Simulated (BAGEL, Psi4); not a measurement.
# What HF and CCSD(T) cost for C3OS

C3OS (SMILES O=C=C=C=S) has 5 atoms, and is taken here as neutral and with spin multiplicity 1. A run at the CCSD(T)/def2-SVPD level (110 basis functions) took 1.8 min in Psi4, on 1 thread of an Intel Xeon Platinum 8259CL (Cascade Lake). Every run below took under five minutes.

Neighbour distances: C–S 1.55 Å, C–O 1.16 Å, C–C 1.27 Å. Single points, run with BAGEL 1.2.2. Settings: def2-SVPD (110 functions); density fitting with qzvpp-jkfit. Hardware for each run: 1 thread of an Arm Neoverse V2.

| Method | Energy (hartree) | HOMO–LUMO gap (eV) | Dipole (D) | Wall time |
| --- | --- | --- | --- | --- |
| HF | −585.66092 | 10.66 | 0.63 | 1.3 s |
| B3LYP | −587.44559 | 4.79 | 0.77 | 6.0 s |
| PBE0 | −587.07020 | 5.17 | 0.69 | 6.3 s |

No ratio to HF is drawn for B3LYP or PBE0, because of a very short run.

The geometry is the same as above. Single point, computed with Psi4 1.11. Settings: def2-SVPD (110 functions). CCSD(T) (9 frozen orbitals) took 1.8 min on 1 thread of an Intel Xeon Platinum 8259CL (Cascade Lake). Result: energy −586.41767 hartree, correlation energy −0.75658 hartree.

The CCSD(T) run was launched with `psi4 -i calc.inp -o calc.out -n 1`.

Times are wall-clock times, each measured once on a host shared with other jobs, which makes it rough. The results hold for the settings shown, and need not be converged.
